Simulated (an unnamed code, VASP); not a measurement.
# How long does HSE06 take for In10Al6As6P10?

The system is an interface cell of composition In10Al6As6P10. A run at the HSE06 level (32 atoms, 4×3×1 k mesh) took 47 s in the unnamed code, on one NVIDIA H100 GPU and 4 threads of an AMD EPYC 7R13 (Zen 3).

Cell: 32 atoms, edges of 4.012, 5.674 and 33.360 Å, angles of 90°. Single points with forces, populations and analysis of states, computed with the unnamed code. Settings: a 4×3×1 k mesh; no spin polarisation. Each run used one NVIDIA H100 GPU and 4 threads of an AMD EPYC 7R13 (Zen 3).

| Method | Basis | Gap (eV) | Largest force (eV/Å) | Wall time |
| --- | --- | --- | --- | --- |
| r²SCAN | PAW, 500 eV | 1.37 | 0.095 | 5.9 s |
| HSE06 | PAW, 420 eV | 1.73 | 0.054 | 47 s |

No ratio is drawn from the two times, since the runs differ in settings.

Another structure of this composition: 32 atoms, edges of 4.012, 5.674 and 33.359 Å, angles of 90°. Single point with forces and stress, computed with VASP 6.6.1. Settings: plane waves to 400 eV with PAW (Al, As, In_d, P); a 6×4×1 k mesh; no spin polarisation. PBEsol result: gap 0.97 eV, largest force 1.524 eV/Å.

The forces show that the atoms are well away from equilibrium.

The HSE06 run was launched with `dft run in.yaml --threads 4 --pin off --max-ram 42750MiB --runs-dir r --events-out ev --progress --plain --backend cuda --devices 0, --max-vram 37GiB`.

Each time is the wall time of a single run on a host shared with other jobs, which makes it rough. Other jobs may have used the GPU too. The unnamed code was a development build of December 2026, and later builds may differ in speed. Gaps lie between the cell's highest filled and lowest empty level on the k mesh. Results belong to these settings; their convergence is not shown here.
